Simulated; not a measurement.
# Cu2Al at 4 levels of theory: results, times and hardware

Cu2Al has 3 atoms, and is taken here with a charge of −1 and with spin multiplicity 1. A run at the CCSD(T)/def2-TZVPD level (139 basis functions) finished in 5.5 s, on 4 threads of an AMD EPYC 9R45 (Zen 5), building on an earlier run. Every run below took under ten seconds.

Neighbour distances: Cu–Cu 2.35 Å, Cu–Al 2.48 Å. Single points, computed with an electronic-structure code. Settings: def2-TZVPD (139 functions). Each run used 4 threads of an AMD EPYC 9R45 (Zen 5).

| Method | Energy (hartree) | Correlation energy (hartree) | HOMO–LUMO gap (eV) | Wall time | Notes |
| --- | --- | --- | --- | --- | --- |
| PBE-D4 | −3522.93696 | – | 0.79 | 0.50 s | no search from other starts; started from an earlier run |
| r²SCAN-D4 | −3523.48145 | – | 0.99 | 1.0 s | no search from other starts; started from an earlier run |
| PBE0-D4 | −3522.92345 | – | 1.93 | 0.75 s |  |
| CCSD(T) | −3520.67476 | −0.91764 | – | 5.5 s | 23 frozen orbitals; no search from other starts; started from an earlier run |

No ratio to PBE-D4 is drawn for r²SCAN-D4, PBE0-D4 or CCSD(T), because of different settings or a start from an earlier run. The highest filled level lies above zero in at least one run, where the extra charge is then held only by the finite basis.

The CCSD(T) run was launched with `dft run in.yaml --threads 4 --pin off --events-out ev --progress --plain --max-ram 3916MiB`.

Each time is the wall time of a single run on a host shared with other jobs, which makes it rough. The program was a development build of December 2026, and later builds may differ in speed. Unless noted, its times include a search for a lower state from other starts. The results hold for the settings shown, and need not be converged.
